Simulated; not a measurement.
# What HF and r²SCAN cost for C4H4BrCl

C4H4BrCl (SMILES ClC=C1CC1Br) has 10 atoms, and is taken here as neutral and with spin multiplicity 1. A run at the r²SCAN-D4/def2-SVP level (126 basis functions) took 2.2 s, on 2 threads of an Intel Xeon at 2.7 GHz. Every run below took under ten seconds.

Neighbour distances: C–Br 1.94 Å, C–Cl 1.73 Å, C–C 1.31 to 1.51 Å, C–H 1.08 Å. Single points, computed with an electronic-structure code. Each run used 2 threads of an Intel Xeon at 2.7 GHz.
- r²SCAN-D4 (def2-SVP, 126 functions; no search from other starts): 2.2 s; energy −3188.41783 hartree
- HF (STO-3G, 51 functions): 0.61 s; energy −3151.10272 hartree

No ratio is drawn from the two times, since the runs differ in settings.

The r²SCAN-D4/def2-SVP run was launched with `dft run input.yaml --threads 2 --pin off --max-ram 4350MiB --events-out events.jsonl --progress --plain --runs-dir runs`.

Times are wall-clock times, each measured once on a host shared with other jobs, which makes it rough. The times of the program are those of a development build of December 2026. Unless noted, its times include a search for a lower state from other starts. The results hold for the settings shown, and need not be converged.
